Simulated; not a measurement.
# CHAlP: results and run times by method

CHAlP has 4 atoms, and is taken here as neutral and with spin multiplicity 6, which need not be its ground state. A run at the CCSDT(Q)/cc-pVDZ level (55 basis functions) took 84 s, on 1 thread of an Arm Neoverse V1. Every run below took under five minutes.

Neighbour distances: Al–P 2.15 Å, Al–C 1.90 Å, P–H 1.44 Å. Single points, run with an electronic-structure code. Settings: cc-pVDZ (55 functions). Hardware for each run: 1 thread of an Arm Neoverse V1.

| Method | Energy (hartree) | Correlation energy (hartree) | Dipole (D) | Wall time | Notes |
| --- | --- | --- | --- | --- | --- |
| PBE | −621.81530 | – | – | 6.5 s | unrestricted |
| r²SCAN | −622.09506 | – | 0.55 | 18 s | unrestricted; also forces |
| HF | −620.86995 | – | – | 2.6 s | unrestricted |
| B3LYP | −622.19573 | – | – | 6.5 s | unrestricted |
| CAM-B3LYP | −622.13822 | – | – | 5.5 s | unrestricted |
| ωB97X-V | −622.03769 | – | – | 18 s | unrestricted |
| B2PLYP | −621.86548 | – | – | 7.0 s | 11 frozen orbitals; unrestricted |
| MP2 | −621.06746 | −0.20377 | – | 5.0 s | 11 frozen orbitals; restricted open-shell |
| RPA@PBE | −621.25959 | −0.42119 | – | 9.5 s | 11 frozen orbitals; unrestricted |
| MRCISD+Q(13,11) | −621.11660 | – | – | 42 s | frozen core; restricted open-shell |
| CCSD(T) | −621.12303 | −0.25309 | – | 27 s | 11 frozen orbitals; unrestricted; also forces |
| CCSDT(Q) | −621.12587 | −0.25592 | – | 84 s | 11 frozen orbitals; unrestricted |

No ratio to PBE is drawn for the higher levels, because of different settings or searches for a lower state. CCSDT(Q) lies 2.84 millihartree below CCSD(T). The T1 diagnostic reaches 0.092, so coupled cluster is less dependable here than usual.

The CCSDT(Q) run was launched with `dft run in.yaml --threads 1 --pin off --events-out ev --progress --plain --max-ram 2393MiB`.

Each time is the wall time of a single run on a shared host, where other jobs can slow it. The times of the program are those of a development build of December 2026. Unless noted, its times include a search for a lower state from other starts. The results hold for the settings shown, and need not be converged.
